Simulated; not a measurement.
# The cost of calculations on C4H8OSi

C4H8OSi (SMILES C=C(O)C=C[SiH3]) has 14 atoms, and is taken here as neutral and with spin multiplicity 1. A run at the CCSD(T)/def2-SVP level (128 basis functions) finished in 11 s, on 2 threads of an Intel Xeon 6975P-C (Granite Rapids).

Neighbour distances include: Si–C 1.87 Å, C–O 1.36 Å, C–C 1.35 to 1.47 Å, Si–H 1.49 Å. Single points, computed with an electronic-structure code. Hardware for each run: 2 threads of an Intel Xeon 6975P-C (Granite Rapids).
- MP2 (def2-TZVPP, 309 functions; 10 frozen orbitals): 9.9 s; energy −520.99312 hartree, correlation energy −1.00704 hartree
- CCSD(T) (def2-SVP, 128 functions; 10 frozen orbitals): 11 s; energy −520.52676 hartree, correlation energy −0.90809 hartree

No cost ratio is given, since the runs differ in settings.

Another geometry was used too. Neighbour distances include: Si–C 1.87 Å, C–O 1.36 Å, C–C 1.33 to 1.46 Å, Si–H 1.46 to 1.47 Å. Single point, computed with an electronic-structure code. Settings: def2-SVP (128 functions); no search from other starts. r²SCAN-D4 took 1.9 s on 2 threads of an Intel Xeon 6975P-C (Granite Rapids). Result: energy −521.48445 hartree, HOMO–LUMO gap 3.94 eV.

The CCSD(T)/def2-SVP run was launched with `dft run input.yaml --threads 2 --pin off --max-ram 5220MiB --events-out events.jsonl --progress --plain --runs-dir runs`.

Each time is the wall time of a single run on a shared host, where other jobs can slow it. The times of the program are those of a development build of December 2026. Unless noted, its times include a search for a lower state from other starts. The results hold for the settings shown, and need not be converged.
